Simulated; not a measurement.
# BSiH2Cl3: results and run times by method

BSiH2Cl3 (SMILES ClB[SiH](Cl)Cl) has 7 atoms, and is taken here as neutral and with spin multiplicity 3, which need not be its ground state. A run at the PBE0/def2-TZVPD level (236 basis functions) finished in 20 s, on 2 threads of an Arm Neoverse V1. Every run below took under a minute.

Neighbour distances include: Si–Cl 2.07 Å, B–Cl 1.74 Å, B–Si 2.01 Å, Si–H 1.49 Å. Single point, computed with an electronic-structure code. Settings: def2-TZVPD (236 functions); unrestricted. PBE0 took 20 s on 2 threads of an Arm Neoverse V1. Result: energy −1695.60089 hartree.

Another geometry was used too. Neighbour distances include: Si–Cl 2.04 Å, B–Cl 1.69 Å, B–Si 1.98 Å, Si–H 1.46 Å. Single point, run with an electronic-structure code. Settings: def2-SVP (96 functions); unrestricted; no search from other starts. r²SCAN-D4 took 4.5 s on 2 threads of an Arm Neoverse V1. Result: energy −1695.47788 hartree.

The PBE0/def2-TZVPD run was launched with `dft run input.yaml --threads 2 --pin off --max-ram 5220MiB --events-out events.jsonl --progress --plain --runs-dir runs`.

Each time is the wall time of a single run on a host shared with other jobs, which makes it rough. The times of the program are those of a development build of December 2026. Unless noted, its times include a search for a lower state from other starts. Results belong to these settings; their convergence is not shown here.
